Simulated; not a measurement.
# Timings for Ta2: PBE, B2PLYP and more

Ta2 has 2 atoms, and is taken here as neutral and with spin multiplicity 5, which need not be its ground state. A run at the B2PLYP/def2-QZVPP level (162 basis functions) needed 18 s, on one NVIDIA H100 GPU and 2 threads of an AMD EPYC 7R13 (Zen 3). Every run below took under five minutes.

Neighbour distances: Ta–Ta 2.42 Å. Single points, computed with an electronic-structure code. Settings: unrestricted; core potential.

| Method | Basis | Energy (hartree) | Correlation energy (hartree) | Wall time | Hardware | Notes |
| --- | --- | --- | --- | --- | --- | --- |
| PBE | def2-SVP (64 functions) | −113.85536 | – | 24 s | 1 thread, Arm Neoverse V2 |  |
| r²SCAN | def2-SVP (64 functions) | −113.82682 | – | 71 s | 1 thread, Arm Neoverse V2 |  |
| HF | def2-SVP (64 functions) | −112.52863 | – | 15 s | 1 thread, Arm Neoverse V2 |  |
| B3LYP | def2-SVP (64 functions) | −113.80755 | – | 11 s | 1 thread, Arm Neoverse V2 |  |
| PBE0 | def2-SVP (64 functions) | −113.73641 | – | 14 s | 1 thread, Arm Neoverse V2 |  |
| ωB97M-V | def2-SVP (64 functions) | −113.55085 | – | 4.0 min | 1 thread, Arm Neoverse V2 |  |
| B2PLYP | def2-QZVPP (162 functions) | −113.42799 | – | 18 s | 1 × NVIDIA H100 + 2 threads, AMD EPYC 7R13 (Zen 3) | 8 frozen orbitals |
| PBE-QIDH | def2-SVP (64 functions) | −113.34001 | – | 46 s | 1 thread, Arm Neoverse V2 | 8 frozen orbitals |
| RPA@PBE | def2-SVP (64 functions) | −112.90254 | −0.48753 | 26 s | 1 thread, Arm Neoverse V2 | 8 frozen orbitals |

No ratio to PBE/def2-SVP is drawn for the higher levels, because of different hardware or settings or searches for a lower state. ⟨S²⟩ of the unrestricted determinant reaches 7.13, against 6.00 for a pure spin state.

The B2PLYP/def2-QZVPP run was launched with `dft run in.yaml --threads 2 --pin off --events-out ev --progress --plain --max-ram 24576MiB --backend cuda --devices 0, --max-vram 18GiB`.

Times are wall-clock times, each measured once on a host shared with other jobs, which makes it rough. Other jobs may have used the GPU too. The program was a development build of December 2026, and later builds may differ in speed. Unless noted, its times include a search for a lower state from other starts. The results hold for the settings shown, and need not be converged.
